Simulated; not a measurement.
# AlSnH3F: results and run times by method

AlSnH3F has 6 atoms, and is taken here as neutral and with spin multiplicity 2. A run at the r²SCAN-D4/def2-SVP level (73 basis functions) took 6.3 s, on 1 thread of an Arm Neoverse N1. Every run below took under ten seconds.

Neighbour distances: Al–Sn 2.51 Å, Al–F 1.66 Å, Sn–H 1.81 Å. No bond of normal length joins AlSnHF, H and H, which come within 0.83 Å. Single points, computed with an electronic-structure code. Settings: unrestricted. Each run used 1 thread of an Arm Neoverse N1.
- r²SCAN-D4 (def2-SVP, 73 functions; no search from other starts; core potential): 6.3 s; energy −558.22627 hartree
- HF (STO-3G, 44 functions): 2.1 s; energy −6301.98166 hartree

No ratio is drawn from the two times, since the runs differ in settings.

The r²SCAN-D4/def2-SVP run was launched with `dft run input.yaml --threads 1 --pin off --max-ram 2610MiB --events-out events.jsonl --progress --plain --runs-dir runs`.

Times are wall-clock times, each measured once on a host shared with other jobs, which makes it rough. The times of the program are those of a development build of December 2026. Unless noted, its times include a search for a lower state from other starts. The results hold for the settings shown, and need not be converged.
